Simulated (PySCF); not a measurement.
The cost of calculations on KF

KF (SMILES [F][K]) has 2 atoms, and is taken here as neutral and with spin multiplicity 3, which need not be its ground state. A run at the CCSDT/STO-3G level (18 basis functions) needed 1.8 s in PySCF, on 1 thread of an Arm Neoverse V1. Every run below took under ten seconds.

Neighbour distances: K–F 2.19 Å. Single points, computed with PySCF 2.14.0. Settings: STO-3G (18 functions); unrestricted. Each run used 1 thread of an Arm Neoverse V1.

Method   Energy (hartree)  Correlation energy (hartree)  Dipole (D)  Wall time  Notes
PBE      −691.69709        –                             2.25        2.7 s
r²SCAN   −691.98597        –                             2.26        5.7 s
B3LYP    −692.02060        –                             1.91        2.8 s
M06-2X   −692.05127        –                             2.04        3.9 s
PBE0     −691.79322        –                             1.97        2.2 s
B2PLYP   −691.75822        –                             –           2.4 s      6 frozen orbitals
MP2      −691.04974        −0.01317                      –           0.74 s     6 frozen orbitals
CISD     −691.05177        −0.01521                      –           0.68 s     6 frozen orbitals
CCSD(T)  −691.05225        −0.01569                      –           0.78 s     6 frozen orbitals
CCSDT    −691.05230        −0.01573                      –           1.8 s      6 frozen orbitals

At the same numerical settings on the same kind of machine, M06-2X took about 0.68 times as long as r²SCAN. A ratio under one can come from fewer iterations or a quieter host. No ratio to r²SCAN is drawn for the other higher levels, because of a very short run.

The CCSDT run was launched with:
    OMP_NUM_THREADS=1 python input.py

Each time is the wall time of a single run on a host shared with other jobs, which makes it rough. The results hold for the settings shown, and need not be converged.
